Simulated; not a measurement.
# BSiH6S: results and run times by method

BSiH6S has 9 atoms, and is taken here with a charge of +1 and with spin multiplicity 1. A run at the CCSD(T)/def2-TZVPP level (199 basis functions) took 37 s, on 2 threads of an Arm Neoverse V1.

Neighbour distances: B–Si 1.84 Å, S–H 1.35 to 1.38 Å, Si–H 1.48 Å, B–H 1.18 Å. No bond of normal length joins BSiH3 and H3S, which come within 3.05 Å. Single points, run with an electronic-structure code. Settings: def2-TZVPP (199 functions). Hardware for each run: 2 threads of an Arm Neoverse V1.

| Method | Energy (hartree) | Correlation energy (hartree) | HOMO–LUMO gap (eV) | Wall time | Notes |
| --- | --- | --- | --- | --- | --- |
| PBE-D4 | −715.37479 | – | – | 2.1 s |  |
| r²SCAN-D4 | −715.66466 | – | – | 3.8 s |  |
| B3LYP-D4 | −715.80196 | – | – | 2.4 s |  |
| PBE0-D4 | −715.44016 | – | 3.36 | 2.7 s |  |
| ωB97M-V | −715.65854 | – | – | 9.5 s |  |
| CCSD(T) | −714.74493 | −0.48812 | – | 37 s | 11 frozen orbitals |

On like hardware and at like settings, r²SCAN-D4 took about 1.8 times as long as PBE-D4, ωB97M-V about 4.5 times and CCSD(T) about 17 times.

The CCSD(T) run was launched with `dft run in.yaml --threads 2 --pin off --events-out ev --progress --plain --max-ram 4352MiB`.

Each time is the wall time of a single run on a shared host, where other jobs can slow it. The program was a development build of December 2026, and later builds may differ in speed. Unless noted, its times include a search for a lower state from other starts. The results hold for the settings shown, and need not be converged.
